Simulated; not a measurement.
# What PBE and PBE0 cost for Ge5O5

Ge5O5 has 10 atoms, and is taken here with a charge of −1 and with spin multiplicity 2. A run at the PBE0-D4/def2-SVP level (230 basis functions) needed 40 s, on 4 threads of an Arm Neoverse V1.

Neighbour distances: Ge–Ge 2.79 to 2.89 Å, Ge–O 1.75 to 2.17 Å. Single points, run with an electronic-structure code. Settings: def2-SVP (230 functions); unrestricted; no search from other starts. Hardware for each run: 4 threads of an Arm Neoverse V1.
- PBE-D4 (started from an earlier run): 16 s; energy −10757.97090 hartree
- revPBE-D4 (started from an earlier run): 16 s; energy −10759.01057 hartree
- PBE0-D4: 40 s; energy −10758.18364 hartree

No ratio to PBE-D4 is drawn for PBE0-D4, since the runs differ in settings. The highest filled level lies above zero in at least one run, where the extra charge is then held only by the finite basis.

The PBE0-D4 run was launched with `dft run in.yaml --threads 4 --pin off --events-out ev --progress --plain --max-ram 6963MiB`.

Times are wall-clock times, each measured once on a host shared with other jobs, which makes it rough. The times of the program are those of a development build of December 2026. The results hold for the settings shown, and need not be converged.
